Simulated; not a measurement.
# The cost of calculations on C2H10BNSi

C2H10BNSi (SMILES BC[SiH](C)N) has 15 atoms, and is taken here as neutral and with spin multiplicity 1. A run at the CCSD(T)/def2-SVP level (124 basis functions) needed 6.9 s, on 2 threads of an Intel Xeon 6975P-C (Granite Rapids). Every run below took under ten seconds.

Neighbour distances include: Si–N 1.74 Å, Si–C 1.88 to 1.91 Å, B–C 1.54 Å, Si–H 1.50 Å. Single points, computed with an electronic-structure code. Hardware for each run: 2 threads of an Intel Xeon 6975P-C (Granite Rapids).

| Method | Basis | Energy (hartree) | Correlation energy (hartree) | Wall time | Notes |
| --- | --- | --- | --- | --- | --- |
| MP2 | def2-TZVPP (306 functions) | −450.53608 | −0.79978 | 6.0 s | 9 frozen orbitals |
| CCSD(T) | def2-SVP (124 functions) | −450.18176 | −0.73459 | 6.9 s | 9 frozen orbitals |

No ratio is drawn from the two times, since the runs differ in settings.

Another geometry was used too. Neighbour distances include: Si–N 1.72 Å, Si–C 1.90 to 1.92 Å, B–C 1.54 Å, Si–H 1.48 Å. Single point, computed with an electronic-structure code. Settings: def2-SVP (124 functions); no search from other starts. r²SCAN-D4 took 1.1 s on 2 threads of an Intel Xeon 6975P-C (Granite Rapids). Result: energy −451.00709 hartree, HOMO–LUMO gap 4.38 eV.

The CCSD(T)/def2-SVP run was launched with `dft run input.yaml --threads 2 --pin off --max-ram 5220MiB --events-out events.jsonl --progress --plain --runs-dir runs`.

Times are wall-clock times, each measured once on a host shared with other jobs, which makes it rough. The times of the program are those of a development build of December 2026. Unless noted, its times include a search for a lower state from other starts. Results belong to these settings; their convergence is not shown here.
